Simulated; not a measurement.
# The cost of calculations on Ta7

Ta7 has 7 atoms, and is taken here as neutral and with spin multiplicity 2. A run at the B3LYP-D4/def2-TZVP level (280 basis functions) took 3.3 min, on 4 threads of an Arm Neoverse V1, building on an earlier run. Every run below took under five minutes.

Neighbour distances: Ta–Ta 2.43 to 4.08 Å. Single points, run with an electronic-structure code. Settings: def2-TZVP (280 functions); unrestricted; no search from other starts; core potential; started from an earlier run. Hardware for each run: 4 threads of an Arm Neoverse V1.

| Method | Energy (hartree) | Dipole (D) | Wall time | Notes |
| --- | --- | --- | --- | --- |
| PBE-D4 | −399.27249 | 1.09 | 36 s | also forces |
| r²SCAN-D4 | −399.14665 | – | 3.1 min |  |
| B3LYP-D4 | −399.01896 | – | 3.3 min |  |
| PBE0-D4 | −398.84432 | – | 1.8 min |  |

No ratio to PBE-D4 is drawn for r²SCAN-D4, B3LYP-D4 or PBE0-D4, since the runs differ in settings. ⟨S²⟩ of the unrestricted determinant reaches 1.45, against 0.75 for a pure spin state.

The B3LYP-D4 run was launched with `dft run in.yaml --threads 4 --pin off --events-out ev --progress --plain --max-ram 4787MiB`.

Each time is the wall time of a single run on a shared host, where other jobs can slow it. The program was a development build of December 2026, and later builds may differ in speed. Results belong to these settings; their convergence is not shown here.
